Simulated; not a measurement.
# What HF and r²SCAN cost for C2H2BGa

C2H2BGa has 6 atoms, and is taken here as neutral and with spin multiplicity 1. A run at the r²SCAN-D4/def2-SVP level (84 basis functions) finished in 1.6 s, on 2 threads of an Arm Neoverse V2. Every run below took under ten seconds.

Neighbour distances: C–C 1.34 Å, B–C 1.53 Å, C–H 1.11 Å. No bond of normal length joins C2H2B and Ga, which come within 2.42 Å. Single points, run with an electronic-structure code. Each run used 2 threads of an Arm Neoverse V2.
- r²SCAN-D4 (def2-SVP, 84 functions; no search from other starts): 1.6 s; energy −2026.51829 hartree
- HF (STO-3G, 35 functions): 0.74 s; energy −2000.82466 hartree

No ratio is drawn from the two times, since the runs differ in settings.

The r²SCAN-D4/def2-SVP run was launched with `dft run input.yaml --threads 2 --pin off --max-ram 4350MiB --events-out events.jsonl --progress --plain --runs-dir runs`.

Each time is the wall time of a single run on a shared host, where other jobs can slow it. The times of the program are those of a development build of December 2026. Unless noted, its times include a search for a lower state from other starts. Results belong to these settings; their convergence is not shown here.
